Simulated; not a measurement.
# CH4AlInS: results and run times by method

CH4AlInS has 8 atoms, and is taken here as neutral and with spin multiplicity 1. A run at the r²SCAN-D4/def2-SVP level (96 basis functions) finished in 3.6 s, on 2 threads of an Arm Neoverse N1. Every run below took under ten seconds.

Neighbour distances include: In–S 2.66 Å, In–C 2.43 Å, Al–S 2.19 Å, C–S 1.91 Å. Single points, run with an electronic-structure code. Each run used 2 threads of an Arm Neoverse N1.

| Method | Basis | Energy (hartree) | Wall time | Notes |
| --- | --- | --- | --- | --- |
| r²SCAN-D4 | def2-SVP (96 functions) | −871.04249 | 3.6 s | no search from other starts; core potential |
| HF | STO-3G (54 functions) | −6354.75496 | 0.85 s |  |

No cost ratio is given, since the runs differ in settings.

The r²SCAN-D4/def2-SVP run was launched with `dft run input.yaml --threads 2 --pin off --max-ram 4350MiB --events-out events.jsonl --progress --plain --runs-dir runs`.

Each time is the wall time of a single run on a host shared with other jobs, which makes it rough. The times of the program are those of a development build of December 2026. Unless noted, its times include a search for a lower state from other starts. The results hold for the settings shown, and need not be converged.
